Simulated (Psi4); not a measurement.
# What HF and MP3 cost for C2H4Al

C2H4Al has 7 atoms, and is taken here as neutral and with spin multiplicity 2. A run at the MP3/6-311+G** level (98 basis functions) took 22 s in Psi4, on 1 thread of an Intel Xeon 6975P-C (Granite Rapids). Every run below took under ten minutes.

Neighbour distances: Al–C 2.02 Å, C–C 1.21 Å, Al–H 1.62 Å, C–H 1.06 Å. Single points, run with Psi4 1.11. Settings: unrestricted.

| Method | Basis | Energy (hartree) | Correlation energy (hartree) | Dipole (D) | Wall time | Hardware | Notes |
| --- | --- | --- | --- | --- | --- | --- | --- |
| HF | 3-21G (39 functions) | −318.02122 | – | 2.80 | 2.5 s | 1 thread, Intel Xeon Platinum 8375C (Ice Lake) |  |
| B3LYP | 6-31G* (57 functions) | −320.86881 | – | 2.49 | 41 s | 1 thread, Intel Xeon Platinum 8375C (Ice Lake) | Cartesian functions; also forces |
| HSE06 | 6-311+G** (98 functions) | −320.68273 | – | 1.85 | 2.5 min | 1 thread, Intel Xeon Platinum 8375C (Ice Lake) | also forces |
| ωB97M-V | 6-311+G** (98 functions) | −320.80999 | – | 1.40 | 4.9 min | 1 thread, Intel Xeon Platinum 8488C (Sapphire Rapids) |  |
| DSD-PBEP86 | 6-311+G** (98 functions) | −320.41540 | – | – | 54 s | 1 thread, Intel Xeon 6975P-C (Granite Rapids) | 7 frozen orbitals; density fitting for correlation |
| MP3 | 6-311+G** (98 functions) | −320.16937 | −0.35690 | – | 22 s | 1 thread, Intel Xeon 6975P-C (Granite Rapids) | 7 frozen orbitals |

No ratio to HF/3-21G is drawn for the higher levels, since the runs differ in hardware or settings.

The MP3/6-311+G** run was launched with `python c2h4al_ase.py`.

Times are wall-clock times, each measured once on a host shared with other jobs, which makes it rough. Results belong to these settings; their convergence is not shown here.
